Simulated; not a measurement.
# Timings for C2H2Al2B: HF and r²SCAN

C2H2Al2B has 7 atoms, and is taken here with a charge of −1 and with spin multiplicity 1. A run at the r²SCAN-D4/def2-SVPD level (124 basis functions) finished in 3.9 s, on 2 threads of an Arm Neoverse V1. Every run below took under ten seconds.

Neighbour distances include: Al–Al 2.65 Å, Al–C 1.98 to 2.26 Å, Al–B 2.06 to 2.20 Å, C–C 1.28 Å. Single points, run with an electronic-structure code. Each run used 2 threads of an Arm Neoverse V1.

| Method | Basis | Energy (hartree) | Wall time | Notes |
| --- | --- | --- | --- | --- |
| r²SCAN-D4 | def2-SVPD (124 functions) | −586.60576 | 3.9 s | no search from other starts |
| HF | STO-3G (35 functions) | −577.85013 | 0.24 s |  |

No cost ratio is given, since the runs differ in settings.

The r²SCAN-D4/def2-SVPD run was launched with `dft run input.yaml --threads 2 --pin off --max-ram 4350MiB --events-out events.jsonl --progress --plain --runs-dir runs`.

Each time is the wall time of a single run on a host shared with other jobs, which makes it rough. The program was a development build of December 2026, and later builds may differ in speed. Unless noted, its times include a search for a lower state from other starts. Results belong to these settings; their convergence is not shown here.
